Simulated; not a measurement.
# How long does PBE0 take for Zr2F8?

Zr2F8 has 10 atoms, and is taken here as neutral and with spin multiplicity 3, which need not be its ground state. A run at the PBE0-D4/def2-TZVP level (328 basis functions) needed 40 s, on 4 threads of an Intel Xeon Platinum 8581C (Emerald Rapids). Every run below took under a minute.

Neighbour distances: Zr–Zr 3.56 Å, Zr–F 1.90 to 2.15 Å. Single points, run with an electronic-structure code. Settings: def2-TZVP (328 functions); unrestricted; no search from other starts; core potential. Each run used 4 threads of an Intel Xeon Platinum 8581C (Emerald Rapids).

| Method | Energy (hartree) | Wall time | Notes |
| --- | --- | --- | --- |
| PBE-D4 | −892.96718 | 34 s | started from an earlier run |
| r²SCAN-D4 | −893.39961 | 55 s | started from an earlier run |
| PBE0-D4 | −892.85574 | 40 s |  |

No ratio to PBE-D4 is drawn for r²SCAN-D4 or PBE0-D4, because of different settings or a start from an earlier run.

The PBE0-D4 run was launched with `dft run in.yaml --threads 4 --pin off --events-out ev --progress --plain --max-ram 4787MiB`.

Each time is the wall time of a single run on a shared host, where other jobs can slow it. The program was a development build of December 2026, and later builds may differ in speed. The results hold for the settings shown, and need not be converged.
